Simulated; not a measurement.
# What PBE and CCSD(T) cost for SiNH6OCl

SiNH6OCl has 10 atoms, and is taken here as neutral and with spin multiplicity 1. A run at the CCSD(T)/def2-TZVPP level (230 basis functions) finished in 1.7 min, on 4 threads of an Intel Xeon at 2.5 GHz. Every run below took under five minutes.

Neighbour distances include: Si–Cl 2.26 Å, Si–O 2.00 Å, Si–N 1.70 Å, Si–H 1.48 to 1.51 Å. The geometry comes from a search for a transition state. Single points, computed with an electronic-structure code. Each one ran with 4 threads of an Intel Xeon at 2.5 GHz.

| Method | Basis | Energy (hartree) | Correlation energy (hartree) | HOMO–LUMO gap (eV) | Wall time | Notes |
| --- | --- | --- | --- | --- | --- | --- |
| BLYP-D4 | def2-TZVPP (230 functions) | −883.38824 | – | – | 3.7 s |  |
| PBE-D4 | def2-TZVPP (230 functions) | −882.93582 | – | – | 3.6 s |  |
| B97M-V | def2-TZVPP (230 functions) | −883.19470 | – | – | 10 s |  |
| r²SCAN-D4 | def2-TZVPP (230 functions) | −883.29831 | – | – | 5.5 s |  |
| HF | STO-3G (34 functions) | −871.25235 | – | – | 0.35 s |  |
| B3LYP-D4 | def2-TZVPP (230 functions) | −883.47368 | – | – | 4.4 s |  |
| PBE0-D4 | def2-TZVPP (230 functions) | −883.00666 | – | 7.28 | 4.5 s |  |
| ωB97M-V | def2-TZVPP (230 functions) | −883.32457 | – | – | 11 s |  |
| PBE-QIDH | def2-TZVPP (230 functions) | −882.81976 | – | – | 9.1 s | 12 frozen orbitals |
| MP2 | def2-QZVPP (434 functions) | −882.27687 | −0.87574 | – | 32 s | 12 frozen orbitals |
| RPA@PBE | def2-TZVPP (230 functions) | −882.63807 | −1.31859 | – | 8.5 s | 12 frozen orbitals |
| CCSD(T) | def2-TZVPP (230 functions) | −882.25274 | −0.88043 | – | 1.7 min | 12 frozen orbitals |

On like hardware and at like settings, PBE-QIDH/def2-TZVPP took about 2.5 times as long as PBE-D4/def2-TZVPP, RPA@PBE/def2-TZVPP about 2.4 times and CCSD(T)/def2-TZVPP about 29 times. No ratio to PBE-D4/def2-TZVPP is drawn for MP2/def2-QZVPP, since the runs differ in settings.

The CCSD(T)/def2-TZVPP run was launched with `dft run in.yaml --threads 4 --pin off --events-out ev --progress --plain --max-ram 9574MiB`.

Times are wall-clock times, each measured once on a host shared with other jobs, which makes it rough. The times of the program are those of a development build of December 2026. Unless noted, its times include a search for a lower state from other starts. The results hold for the settings shown, and need not be converged.
